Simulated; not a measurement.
# C4H2F2Ge: results and run times by method

C4H2F2Ge (SMILES C#[C][Ge]([F])([F])[C]#C) has 9 atoms, and is taken here as neutral and with spin multiplicity 3, which need not be its ground state. A run at the r²SCANh-D4/def2-mTZVPP level (170 basis functions) took 24 s, on 4 threads of an AMD EPYC 9R14 (Zen 4). Every run below took under a minute.

Neighbour distances: Ge–F 1.71 Å, Ge–C 1.87 Å, C–C 1.20 Å, C–H 1.07 Å. Single points, run with an electronic-structure code. Settings: def2-mTZVPP (170 functions); unrestricted. Hardware for each run: 4 threads of an AMD EPYC 9R14 (Zen 4).

| Method | Energy (hartree) | Dipole (D) | Wall time | Notes |
| --- | --- | --- | --- | --- |
| SVWN5 | −2424.37905 | – | 17 s |  |
| r²SCANh-D4 | −2430.00389 | 3.91 | 24 s | also forces |

No cost ratio is given, since the runs differ in settings.

The r²SCANh-D4 run was launched with `dft run in.yaml --threads 4 --pin off --events-out ev --progress --plain --max-ram 11315MiB`.

Each time is the wall time of a single run on a shared host, where other jobs can slow it. The program was a development build of December 2026, and later builds may differ in speed. Unless noted, its times include a search for a lower state from other starts. Results belong to these settings; their convergence is not shown here.
